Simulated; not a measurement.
# Timings for Ge21H28: PBE and PBE0

Ge21H28 has 49 atoms, and is taken here with a charge of +1 and with spin multiplicity 2. A run at the PBE0-D4/def2-TZVP level (1176 basis functions) took 52 s, on one NVIDIA H100 GPU and 11 threads of an AMD EPYC 7R13 (Zen 3). Every run below took under a minute.

Neighbour distances: Ge–Ge 2.43 to 2.45 Å, Ge–H 1.54 to 1.55 Å. Single points, computed with an electronic-structure code. Settings: def2-TZVP (1176 functions); unrestricted; no search from other starts; density fitting. Hardware for each run: one NVIDIA H100 GPU and 11 threads of an AMD EPYC 7R13 (Zen 3).

| Method | Energy (hartree) | Wall time | Notes |
| --- | --- | --- | --- |
| PBE-D4 | −43627.62844 | 22 s | started from an earlier run |
| PBE0-D4 | −43628.78222 | 52 s |  |

No ratio is drawn from the two times, since the runs differ in settings.

The PBE0-D4 run was launched with `dft run in.yaml --threads 11 --pin off --events-out ev --progress --plain --max-ram 174080MiB --backend cuda --devices 0, --max-vram 75GiB`.

Each time is the wall time of a single run on a host shared with other jobs, which makes it rough. The times of the program are those of a development build of December 2026. Results belong to these settings; their convergence is not shown here.
